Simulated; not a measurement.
GaSi2H2OCl: results and run times by method

GaSi2H2OCl has 7 atoms, and is taken here as neutral and with spin multiplicity 1. A run at the r²SCAN-D4/def2-SVP level (110 basis functions) took 2.0 s, on 2 threads of an Intel Xeon 6975P-C (Granite Rapids). Every run below took under ten seconds.

Neighbour distances include: Ga–Cl 2.59 Å, Ga–O 1.97 Å, Si–Cl 2.31 Å, Si–Si 2.29 Å. Single points, computed with an electronic-structure code. Each one ran with 2 threads of an Intel Xeon 6975P-C (Granite Rapids).

Method     Basis                     Energy (hartree)  HOMO–LUMO gap (eV)  Wall time  Notes
r²SCAN-D4  def2-SVP (110 functions)  −3039.76019       2.14                2.0 s      no search from other starts
HF         STO-3G (52 functions)     −3001.64965       –                   1.6 s

No cost ratio is given, since the runs differ in settings.

The r²SCAN-D4/def2-SVP run was launched with:
    dft run input.yaml --threads 2 --pin off --max-ram 4350MiB --events-out events.jsonl --progress --plain --runs-dir runs

Times are wall-clock times, each measured once on a shared host, where other jobs can slow it. The program was a development build of December 2026, and later builds may differ in speed. Unless noted, its times include a search for a lower state from other starts. The results hold for the settings shown, and need not be converged.
